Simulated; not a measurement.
# What r²SCAN and HSE06 cost for Si54C

The system is a supercell of composition Si54C with a charge of −1 per cell. A run at the HSE06 level (55 atoms, 1×1×1 shifted k mesh) finished in 32 s, on one NVIDIA H100 GPU and 4 threads of an AMD EPYC 7R13 (Zen 3), building on an earlier run. Every run below took under a minute.

Cell: 55 atoms, edges of 11.603 Å, angles of 60°, 20.08 Å³ per atom. Single points with forces, computed with an electronic-structure code. Settings: spin-polarised; total moment held. Each one ran with one NVIDIA H100 GPU and 4 threads of an AMD EPYC 7R13 (Zen 3).

| Method | Basis | k mesh | Gap (eV) | Largest force (eV/Å) | Net moment (μB) | Wall time | Notes |
| --- | --- | --- | --- | --- | --- | --- | --- |
| r²SCAN | PAW (an earlier set), 500 eV | 2×2×2 shifted | 0.14 | 0.316 | 1.00 | 8.9 s |  |
| HSE06 | PAW (an earlier set), 420 eV | 1×1×1 shifted | – | 0.858 | – | 32 s | started from an earlier run; also populations, field gradients and analysis of states |

No ratio is drawn from the two times, since the runs differ in settings. At one k point in this cell, the results of HSE06 may be off.

Times are wall-clock times, each measured once on a host shared with other jobs, which makes it rough. Other jobs may have used the GPU too. The program was a development build of December 2026, and later builds may differ in speed. With spin, its times can include a search for a lower state. Gaps lie between the cell's highest filled and lowest empty level on the k mesh. Results belong to these settings; their convergence is not shown here.
